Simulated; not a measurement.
# C2H7GaO at 12 levels of theory: results, times and hardware

C2H7GaO has 11 atoms, and is taken here as neutral and with spin multiplicity 1. A run at the CCSD(T)/def2-TZVPP level (239 basis functions) needed 2.4 min, on 4 threads of an Arm Neoverse V1. Every run below took under five minutes.

Neighbour distances include: Ga–O 1.78 Å, C–O 1.41 Å, C–C 1.51 Å, Ga–H 1.56 Å. The geometry need not be a minimum. Single points, run with an electronic-structure code. Each run used 4 threads of an Arm Neoverse V1.

| Method | Basis | Energy (hartree) | Correlation energy (hartree) | HOMO–LUMO gap (eV) | Wall time | Notes |
| --- | --- | --- | --- | --- | --- | --- |
| BLYP-D4 | def2-TZVPP (239 functions) | −2080.59126 | – | – | 1.7 s |  |
| PBE-D4 | def2-TZVPP (239 functions) | −2080.08451 | – | – | 1.7 s |  |
| B97M-V | def2-TZVPP (239 functions) | −2080.18231 | – | – | 9.0 s |  |
| r²SCAN-D4 | def2-TZVPP (239 functions) | −2080.47113 | – | – | 3.6 s |  |
| HF | STO-3G (40 functions) | −2053.61325 | – | – | 0.15 s |  |
| B3LYP-D4 | def2-TZVPP (239 functions) | −2080.64035 | – | – | 2.4 s |  |
| PBE0-D4 | def2-TZVPP (239 functions) | −2080.13814 | – | 6.63 | 2.8 s |  |
| ωB97M-V | def2-TZVPP (239 functions) | −2080.38647 | – | – | 8.0 s |  |
| B2PLYP | def2-TZVPP (239 functions) | −2080.07683 | – | – | 4.6 s | 12 frozen orbitals |
| MP2 | def2-QZVPP (470 functions) | −2079.15232 | −1.11298 | – | 22 s | 12 frozen orbitals |
| RPA@PBE | def2-TZVPP (239 functions) | −2079.26640 | −1.34243 | – | 4.5 s | 12 frozen orbitals |
| CCSD(T) | def2-TZVPP (239 functions) | −2078.87701 | −0.88618 | – | 2.4 min | 12 frozen orbitals |

With matching settings and hardware, B2PLYP/def2-TZVPP took about 2.7 times as long as PBE-D4/def2-TZVPP, RPA@PBE/def2-TZVPP about 2.6 times and CCSD(T)/def2-TZVPP about 83 times. No ratio to PBE-D4/def2-TZVPP is drawn for MP2/def2-QZVPP, since the runs differ in settings.

The CCSD(T)/def2-TZVPP run was launched with `dft run in.yaml --threads 4 --pin off --events-out ev --progress --plain --max-ram 9574MiB`.

Times are wall-clock times, each measured once on a shared host, where other jobs can slow it. The program was a development build of December 2026, and later builds may differ in speed. Unless noted, its times include a search for a lower state from other starts. Results belong to these settings; their convergence is not shown here.
